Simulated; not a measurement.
# How long does CCSD(T) take for C5H4Cl2O?

C5H4Cl2O (SMILES C=CC(Cl)=CC(=O)Cl) has 12 atoms, and is taken here as neutral and with spin multiplicity 1. A run at the CCSD(T)/def2-SVP level (140 basis functions) took 7.8 s, on 4 threads of an Intel Xeon 6975P-C (Granite Rapids).

Neighbour distances: C–Cl 1.73 to 1.83 Å, C–O 1.19 Å, C–C 1.34 to 1.47 Å, C–H 1.09 Å. Single points, run with an electronic-structure code. Hardware for each run: 4 threads of an Intel Xeon 6975P-C (Granite Rapids).

| Method | Basis | Energy (hartree) | Correlation energy (hartree) | Wall time | Notes |
| --- | --- | --- | --- | --- | --- |
| MP2 | def2-TZVPP (326 functions) | −1187.01022 | −1.39787 | 6.3 s | 16 frozen orbitals |
| CCSD(T) | def2-SVP (140 functions) | −1186.19125 | −1.20104 | 7.8 s | 16 frozen orbitals |

No cost ratio is given, since the runs differ in settings.

Another geometry was used too. Neighbour distances: C–Cl 1.71 to 1.77 Å, C–O 1.19 Å, C–C 1.33 to 1.45 Å, C–H 1.08 Å. Single point, run with an electronic-structure code. Settings: def2-SVP (140 functions); no search from other starts. r²SCAN-D4 took 1.0 s on 4 threads of an Intel Xeon 6975P-C (Granite Rapids). Result: energy −1187.83202 hartree.

The CCSD(T)/def2-SVP run was launched with `dft run input.yaml --threads 4 --pin off --max-ram 7830MiB --events-out events.jsonl --progress --plain --runs-dir runs`.

Each time is the wall time of a single run on a shared host, where other jobs can slow it. The times of the program are those of a development build of December 2026. Unless noted, its times include a search for a lower state from other starts. The results hold for the settings shown, and need not be converged.
